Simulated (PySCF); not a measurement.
How long does CAM-B3LYP take for C7H7NO?

C7H7NO (SMILES [H]N=Cc1ccccc1O) has 16 atoms, and is taken here as neutral and with spin multiplicity 1. An NMR calculation at the CAM-B3LYP/pcSseg-1 level (188 basis functions) took 31 s in PySCF, on 1 thread of an AMD EPYC 7B13 (Zen 3).

Neighbour distances include: C–O 1.36 Å, C–N 1.26 Å, C–C 1.38 to 1.47 Å, O–H 0.97 Å. NMR calculation, run with PySCF 2.14.0 (with in-house routines). Settings: pcSseg-1 (188 functions); density fitting. CAM-B3LYP took 31 s on 1 thread of an AMD EPYC 7B13 (Zen 3). Result: mean C shielding 43.8 ppm, mean H shielding 24.01 ppm, HOMO–LUMO gap 7.74 eV.

Neighbour distances include: C–O 1.36 Å, C–N 1.26 Å, C–C 1.38 to 1.47 Å, O–H 0.97 Å. NMR calculation, run with PySCF 2.14.0 (with in-house routines). Settings: pcSseg-1 (188 functions); density fitting. revPBE took 42 s on 1 thread of an Intel Xeon at 2.8 GHz. Result: mean C shielding 47.0 ppm, mean H shielding 24.14 ppm, HOMO–LUMO gap 3.44 eV.

Each time is the wall time of a single run on a host shared with other jobs, which makes it rough. Results belong to these settings; their convergence is not shown here.
